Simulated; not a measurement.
# Timings for C3H3Si: HF and r²SCAN

C3H3Si (SMILES [CH]1C2[Si]C12) has 7 atoms, and is taken here as neutral and with spin multiplicity 2. A run at the r²SCAN-D4/def2-SVP level (75 basis functions) took 3.6 s, on 2 threads of an Intel Xeon at 2.5 GHz (Skylake/Cascade Lake). Every run below took under ten seconds.

Neighbour distances: Si–C 1.90 Å, C–C 1.44 to 1.65 Å, C–H 1.07 to 1.08 Å. Single points, computed with an electronic-structure code. Settings: unrestricted. Hardware for each run: 2 threads of an Intel Xeon at 2.5 GHz (Skylake/Cascade Lake).
- r²SCAN-D4 (def2-SVP, 75 functions; no search from other starts): 3.6 s; energy −405.17863 hartree
- HF (STO-3G, 27 functions): 0.53 s; energy −399.36698 hartree

No ratio is drawn from the two times, since the runs differ in settings.

The r²SCAN-D4/def2-SVP run was launched with `dft run input.yaml --threads 2 --pin off --max-ram 4350MiB --events-out events.jsonl --progress --plain --runs-dir runs`.

Times are wall-clock times, each measured once on a host shared with other jobs, which makes it rough. The times of the program are those of a development build of December 2026. Unless noted, its times include a search for a lower state from other starts. Results belong to these settings; their convergence is not shown here.
